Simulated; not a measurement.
# LaY3N4: results and run times by method

The system is a crystal of composition LaY3N4. A run at the HSE06 level (8 atoms, 4×4×2 k mesh) needed 2.4 min, on 4 threads of an Arm Neoverse V2. Every run below took under five minutes.

Cell: 8 atoms, space group Pm, edges of 5.124, 4.036 and 7.087 Å, angles of 90°, 18.32 Å³ per atom. Single points with forces, stress and bands on a path, run with an electronic-structure code. Settings: no spin polarisation. Hardware for each run: 4 threads of an Arm Neoverse V2.

| Method | Basis | k mesh | Gap (eV) | Pressure (GPa) | Largest force (eV/Å) | Wall time | Notes |
| --- | --- | --- | --- | --- | --- | --- | --- |
| PBE | PAW, 420 eV | 6×6×4 | 1.29 | 0.7 | 0.056 | 18 s | also fields on a grid |
| r²SCAN | PAW, 500 eV | 6×6×4 | 1.58 | 0.0 | 0.003 | 27 s |  |
| HSE06 | PAW, 420 eV | 4×4×2 | 2.28 | −1.1 | 0.063 | 2.4 min |  |
| PBE0 | PAW, 420 eV | 4×4×2 | 2.98 | −1.0 | 0.060 | 2.5 min | also fields on a grid |

No ratio to PBE is drawn for r²SCAN, HSE06 or PBE0, since the runs differ in settings.

Starting cell: 8 atoms, space group Pm, edges of 5.205, 4.029 and 7.054 Å, angles of 90°, 18.49 Å³ per atom. Relaxation of cell and atoms, run with an electronic-structure code. Settings: plane waves to 500 eV with PAW; a 4×6×4 k mesh; no spin polarisation. r²SCAN took 2.0 min on 4 threads of an Arm Neoverse V2. Result: relaxed volume 18.32 Å³/atom, gap 1.58 eV.

The HSE06 run was launched with `dft run input.yaml --threads 4 --pin off --max-ram 6451MiB --backend cpu --events-out ev --progress --plain --runs-dir out`.

Each time is the wall time of a single run on a shared host, where other jobs can slow it. The times of the program are those of a development build of December 2026. Gaps are read on the k mesh, which can miss the band edges. Results belong to these settings; their convergence is not shown here.
